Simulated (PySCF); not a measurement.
# The cost of calculations on C5H7HfS2

C5H7HfS2 has 15 atoms, and is taken here with a charge of +1 and with spin multiplicity 1. A run at the TPSSh level (173 basis functions) needed 17 s in PySCF, on 4 threads of an Arm Neoverse V2, building on an earlier run. Every run below took under a minute.

Neighbour distances include: Hf–S 2.40 Å, Hf–C 2.43 to 2.46 Å, C–C 1.42 to 1.43 Å, S–H 1.36 Å. Single points with forces, run with PySCF 2.14.0. Settings: Hf def2-SVP with ECP60, C def2-SVP, H def2-SVP, S def2-SVP (173 functions); density fitting; started from an earlier run. Hardware for each run: 4 threads of an Arm Neoverse V2.
- revPBE: 11 s; energy −1038.47096 hartree, HOMO–LUMO gap 2.78 eV
- TPSSh: 17 s; energy −1038.67743 hartree, HOMO–LUMO gap 3.67 eV

No cost ratio is given, because of a start from an earlier run.

The TPSSh run was launched with `OMP_NUM_THREADS=4 python run.py`.

Each time is the wall time of a single run on a shared host, where other jobs can slow it. Results belong to these settings; their convergence is not shown here.
